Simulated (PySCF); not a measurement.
# C2H10AsBO: results and run times by method

C2H10AsBO has 15 atoms, and is taken here as neutral and with spin multiplicity 1. An NMR calculation at the B3LYP/pcSseg-1 level (159 basis functions) took 20 s in PySCF, on 1 thread of an Arm Neoverse V1. Every run below took under a minute.

Neighbour distances include: B–O 1.34 Å, C–C 1.53 Å, B–C 1.59 Å, As–H 1.49 to 1.51 Å. No bond of normal length joins C2H7BO and AsH3, which come within 2.78 Å. NMR calculations, run with PySCF 2.14.0 (with in-house routines). Settings: pcSseg-1 (159 functions); density fitting. Hardware for each run: 1 thread of an Arm Neoverse V1.

| Method | Mean C shielding (ppm) | Mean H shielding (ppm) | HOMO–LUMO gap (eV) | Wall time | Notes |
| --- | --- | --- | --- | --- | --- |
| B3LYP | 163.5 | 29.48 | 7.25 | 20 s | continuum solvent, benzene |
| PBE0 | 169.2 | 29.38 | 7.60 | 23 s | also field gradients and fields on a grid |

No ratio is drawn from the two times, since the runs differ in settings.

Times are wall-clock times, each measured once on a host shared with other jobs, which makes it rough. Results belong to these settings; their convergence is not shown here.
